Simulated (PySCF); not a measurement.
# How long does B3LYP take for C6H5NO?

C6H5NO (SMILES C#CC=C=CC(N)=O) has 13 atoms, and is taken here as neutral and with spin multiplicity 1. An NMR calculation at the B3LYP/def2-SVPD level (203 basis functions) took 22 s in PySCF, on 1 thread of an Arm Neoverse V1. Every run below took under a minute.

Neighbour distances include: C–O 1.21 Å, C–N 1.35 Å, C–C 1.20 to 1.49 Å, N–H 1.00 to 1.01 Å. NMR calculations, run with PySCF 2.14.0 (with in-house routines). Settings: density fitting. Hardware for each run: 1 thread of an Arm Neoverse V1.
- B3LYP (def2-SVPD, 203 functions; continuum solvent, tetrahydrofuran): 22 s; mean C shielding 75.6 ppm, mean H shielding 26.65 ppm, HOMO–LUMO gap 5.63 eV
- PBE0 (pcSseg-1, 161 functions; also field gradients and fields on a grid): 24 s; mean C shielding 62.0 ppm, mean H shielding 26.78 ppm, HOMO–LUMO gap 5.98 eV
- ωB97X (pcSseg-1, 161 functions): 20 s; mean C shielding 64.4 ppm, mean H shielding 26.97 ppm, HOMO–LUMO gap 10.40 eV

No ratio to B3LYP/def2-SVPD is drawn for PBE0/pcSseg-1 or ωB97X/pcSseg-1, since the runs differ in settings.

Each time is the wall time of a single run on a host shared with other jobs, which makes it rough. The results hold for the settings shown, and need not be converged.
